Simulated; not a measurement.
# How long does r²SCAN take for CAlOZn?

CAlOZn (SMILES [O]1[C]2[Zn][Al]12) has 4 atoms, and is taken here as neutral and with spin multiplicity 2. A run at the r²SCAN-D4/def2-SVP level (77 basis functions) took 8.7 s, on 1 thread of an Arm Neoverse V1. Every run below took under a minute.

Neighbour distances include: Zn–Al 2.68 Å, Zn–C 2.14 Å, Al–O 1.87 Å, Al–C 2.03 Å. Single points, run with an electronic-structure code. Settings: unrestricted. Each run used 1 thread of an Arm Neoverse V1.
- r²SCAN-D4 (def2-SVP, 77 functions; no search from other starts): 8.7 s; energy −2134.53198 hartree
- HF (STO-3G, 37 functions): 23 s; energy −2107.61466 hartree

No ratio is drawn from the two times, since the runs differ in settings. ⟨S²⟩ of the unrestricted determinant reaches 2.95, against 0.75 for a pure spin state.

The r²SCAN-D4/def2-SVP run was launched with `dft run input.yaml --threads 1 --pin off --max-ram 2610MiB --events-out events.jsonl --progress --plain --runs-dir runs`.

Times are wall-clock times, each measured once on a shared host, where other jobs can slow it. The program was a development build of December 2026, and later builds may differ in speed. Unless noted, its times include a search for a lower state from other starts. The results hold for the settings shown, and need not be converged.
